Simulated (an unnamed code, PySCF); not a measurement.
# C3H3O at 3 levels of theory: results, times and hardware

C3H3O (SMILES C#CC[O-]) has 7 atoms, and is taken here with a charge of −1 and with spin multiplicity 1.

Neighbour distances: C–O 1.30 Å, C–C 1.20 to 1.50 Å, C–H 1.06 to 1.16 Å. Single points, run with the unnamed code. Each run used 2 threads of an Arm Neoverse V1.
- r²SCAN-D4 (def2-SVPD, 107 functions; no search from other starts): 1.4 s; energy −191.01542 hartree
- HF (STO-3G, 23 functions): 0.08 s; energy −187.44909 hartree

No ratio is drawn from the two times, since the runs differ in settings.

Another geometry was used too. Neighbour distances: C–O 1.32 Å, C–C 1.22 to 1.51 Å, C–H 1.07 to 1.14 Å. Single point, run with PySCF 2.14.0 (with in-house routines). Settings: ma-def2-TZVP (158 functions); density fitting; continuum solvent, dichloromethane. ωB97X-D3(BJ) result: energy −191.49719 hartree, HOMO–LUMO gap 8.89 eV.

The r²SCAN-D4/def2-SVPD run was launched with `dft run input.yaml --threads 2 --pin off --max-ram 4350MiB --events-out events.jsonl --progress --plain --runs-dir runs`.

Each time is the wall time of a single run on a host shared with other jobs, which makes it rough. The unnamed code was a development build of December 2026, and later builds may differ in speed. Unless noted, its times include a search for a lower state from other starts. The results hold for the settings shown, and need not be converged.
